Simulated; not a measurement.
# Yb3S: results and run times by method

The system is a crystal of composition Yb3S. A run at the r²SCAN level (4 atoms, 10×10×4 k mesh) took 44 s, on 1 thread of an Intel Xeon Platinum 8375C (Ice Lake).

Starting cell: 4 atoms, space group P4/mmm, edges of 3.505, 3.505 and 9.189 Å, angles of 90°, 28.22 Å³ per atom. Relaxation of cell and atoms, computed with an electronic-structure code. Settings: plane waves to 420 eV with PAW; a 10×10×4 k mesh; no spin polarisation. PBE took 70 s on 1 thread of an Intel Xeon Platinum 8375C (Ice Lake). Result: relaxed volume 28.21 Å³/atom, no gap.

Another cell: 4 atoms, space group P4/mmm, edges of 3.507, 3.507 and 9.176 Å, angles of 90°, 28.21 Å³ per atom. Single point with forces and stress, run with an electronic-structure code. Settings: plane waves to 500 eV with PAW; a 10×10×4 k mesh; no spin polarisation. r²SCAN took 44 s on 1 thread of an Intel Xeon Platinum 8375C (Ice Lake). Result: no gap, pressure −0.7 GPa, largest force 0.151 eV/Å.

The r²SCAN run was launched with `dft run input.yaml --threads 1 --pin off --max-ram 2560MiB --backend cpu --events-out ev --progress --plain --runs-dir out`.

Each time is the wall time of a single run on a shared host, where other jobs can slow it. The program was a development build of December 2026, and later builds may differ in speed. Results belong to these settings; their convergence is not shown here.
